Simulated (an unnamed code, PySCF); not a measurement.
# C6H4ClNS at 3 levels of theory: results, times and hardware

C6H4ClNS (SMILES ClCC#Cc1nccs1) has 13 atoms, and is taken here as neutral and with spin multiplicity 1.

Neighbour distances include: C–Cl 1.81 Å, C–S 1.72 to 1.77 Å, C–N 1.29 to 1.35 Å, C–C 1.21 to 1.43 Å. Single points, run with the unnamed code. Each one ran with 4 threads of an Arm Neoverse V1.
- r²SCAN-D4 (def2-SVP, 154 functions; no search from other starts): 2.4 s; energy −1143.41491 hartree
- HF (STO-3G, 57 functions): 0.28 s; energy −1128.15435 hartree

No ratio is drawn from the two times, since the runs differ in settings.

Neighbour distances include: C–Cl 1.81 Å, C–S 1.72 to 1.77 Å, C–N 1.29 to 1.35 Å, C–C 1.21 to 1.43 Å. NMR calculation with field gradients, run with PySCF 2.14.0 (with in-house routines). Settings: pcSseg-1 (187 functions); density fitting; PBE0. Result: mean C shielding 77.5 ppm, mean H shielding 25.63 ppm, HOMO–LUMO gap 5.24 eV.

The r²SCAN-D4/def2-SVP run was launched with `dft run input.yaml --threads 4 --pin off --max-ram 7830MiB --events-out events.jsonl --progress --plain --runs-dir runs`.

Times are wall-clock times, each measured once on a host shared with other jobs, which makes it rough. The times of the unnamed code are those of a development build of December 2026. Unless noted, its times include a search for a lower state from other starts. The results hold for the settings shown, and need not be converged.
